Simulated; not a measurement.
# What PBE and r²SCAN cost for Rb2SiP2

The system is a crystal of composition Rb2SiP2. A run at the r²SCAN level (10 atoms, 4×4×4 k mesh) finished in 20 s, on 1 thread of an Intel Xeon 6975P-C (Granite Rapids). Every run below took under five minutes.

Starting cell: 10 atoms, space group Ibam, edges of 6.078, 8.405 and 8.405 Å, angles of 68.9°, 111.2° and 68.8°, 30.83 Å³ per atom. Relaxation of cell and atoms, run with an electronic-structure code. Further output: DOS, Bader charges, populations and fields on a grid. Settings: plane waves to 420 eV with PAW; a 4×4×4 k mesh; no spin polarisation; started from an earlier run. PBE+U (U = 6.69 eV on P) took 1.7 min on 2 threads of an Arm Neoverse V1. Result: relaxed volume 30.35 Å³/atom, gap 2.79 eV.

Another cell: 10 atoms, space group Ibam, edges of 6.085, 8.415 and 8.415 Å, angles of 68.9°, 111.2° and 68.8°, 30.94 Å³ per atom. Single point with forces and stress, computed with an electronic-structure code. Settings: plane waves to 500 eV with PAW; a 4×4×4 k mesh; no spin polarisation. r²SCAN took 20 s on 1 thread of an Intel Xeon 6975P-C (Granite Rapids). Result: gap 1.45 eV, pressure 0.5 GPa, largest force 0.750 eV/Å.

The forces show that the atoms are well away from equilibrium.

The r²SCAN run was launched with `dft run input.yaml --threads 1 --pin off --max-ram 2560MiB --backend cpu --events-out ev --progress --plain --runs-dir out`.

Each time is the wall time of a single run on a shared host, where other jobs can slow it. The times of the program are those of a development build of December 2026. Gaps are read on the k mesh, which can miss the band edges. Results belong to these settings; their convergence is not shown here.
